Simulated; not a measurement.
# C6H5FN2 at 3 levels of theory: results, times and hardware

C6H5FN2 (SMILES N=Cc1ccncc1F) has 14 atoms, and is taken here as neutral and with spin multiplicity 1. A run at the CCSD(T)/def2-SVP level (151 basis functions) needed 57 s, on 4 threads of an Arm Neoverse V1. Every run below took under a minute.

Neighbour distances include: C–F 1.34 Å, C–N 1.27 to 1.34 Å, C–C 1.39 to 1.48 Å, N–H 1.03 Å. Single points, run with an electronic-structure code. Hardware for each run: 4 threads of an Arm Neoverse V1.

| Method | Basis | Energy (hartree) | Correlation energy (hartree) | Wall time | Notes |
| --- | --- | --- | --- | --- | --- |
| MP2 | def2-TZVPP (349 functions) | −440.16749 | −1.57361 | 14 s | 9 frozen orbitals |
| CCSD(T) | def2-SVP (151 functions) | −439.45626 | −1.36629 | 57 s | 9 frozen orbitals |

No ratio is drawn from the two times, since the runs differ in settings.

Another geometry was used too. Neighbour distances include: C–F 1.35 Å, C–N 1.26 to 1.32 Å, C–C 1.38 to 1.46 Å, N–H 1.02 Å. Single point, run with an electronic-structure code. Settings: def2-SVP (151 functions); no search from other starts. r²SCAN-D4 took 2.6 s on 4 threads of an Arm Neoverse V1. Result: energy −440.40157 hartree.

The CCSD(T)/def2-SVP run was launched with `dft run input.yaml --threads 4 --pin off --max-ram 7830MiB --events-out events.jsonl --progress --plain --runs-dir runs`.

Each time is the wall time of a single run on a shared host, where other jobs can slow it. The times of the program are those of a development build of December 2026. Unless noted, its times include a search for a lower state from other starts. The results hold for the settings shown, and need not be converged.
